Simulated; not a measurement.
The cost of calculations on As4S

As4S has 5 atoms, and is taken here as neutral and with spin multiplicity 1. A run at the CCSD(T)/def2-SVP level (146 basis functions) needed 34 s, on 4 threads of an Arm Neoverse V2, building on an earlier run. Every run below took under a minute.

Neighbour distances: As–As 2.48 to 2.50 Å, As–S 2.32 Å. Single points, computed with an electronic-structure code. Settings: no search from other starts; started from an earlier run. Each run used 4 threads of an Arm Neoverse V2.

Method     Basis                      Energy (hartree)  Correlation energy (hartree)  HOMO–LUMO gap (eV)  Wall time  Notes
PBE-D4     def2-TZVP (229 functions)  −9340.35445       –                             2.28                3.7 s
r²SCAN-D4  def2-TZVP (229 functions)  −9341.77373       –                             2.61                11 s
PBE0-D4    def2-TZVP (229 functions)  −9340.62223       –                             4.03                13 s
PBE-QIDH   def2-TZVP (229 functions)  −9339.22612       –                             –                   16 s       41 frozen orbitals
MP2        def2-TZVP (229 functions)  −9335.64053       −1.21473                      –                   10 s       41 frozen orbitals
RPA@PBE    def2-TZVP (229 functions)  −9336.10715       −1.78164                      –                   9.0 s      41 frozen orbitals
CCSD(T)    def2-SVP (146 functions)   −9334.24356       −1.08184                      –                   34 s       41 frozen orbitals

No ratio to PBE-D4/def2-TZVP is drawn for the higher levels, because of different settings or a start from an earlier run.

The CCSD(T)/def2-SVP run was launched with:
    dft run in.yaml --threads 4 --pin off --events-out ev --progress --plain --max-ram 4787MiB

Each time is the wall time of a single run on a shared host, where other jobs can slow it. The program was a development build of December 2026, and later builds may differ in speed. Results belong to these settings; their convergence is not shown here.
